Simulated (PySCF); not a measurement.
# The cost of calculations on C2H9FGeSi

C2H9FGeSi (SMILES CC(F)[SiH2][GeH3]) has 14 atoms, and is taken here as neutral and with spin multiplicity 1. An NMR calculation at the PBE0/pcSseg-1 level (161 basis functions) needed 35 s in PySCF, on 1 thread of an Arm Neoverse N1. Every run below took under a minute.

Neighbour distances include: Ge–Si 2.20 Å, Si–C 1.92 Å, C–F 1.40 Å, C–C 1.55 Å. TDDFT calculation with polarisability, computed with PySCF 2.14.0 (with in-house routines). Settings: def2-SVPD (197 functions); density fitting. CAM-B3LYP (5 singlets and 2 triplets) took 59 s on 1 thread of an Arm Neoverse N1. Result: lowest singlet excitation 7.11 eV, HOMO–LUMO gap 10.23 eV.

The geometry is the same as above. NMR calculation with field gradients, run with PySCF 2.14.0 (with in-house routines). Settings: pcSseg-1 (161 functions); density fitting. PBE0 took 35 s on 1 thread of an Arm Neoverse N1. Result: mean C shielding 127.9 ppm, mean H shielding 27.90 ppm, HOMO–LUMO gap 7.91 eV.

Times are wall-clock times, each measured once on a shared host, where other jobs can slow it. Results belong to these settings; their convergence is not shown here.
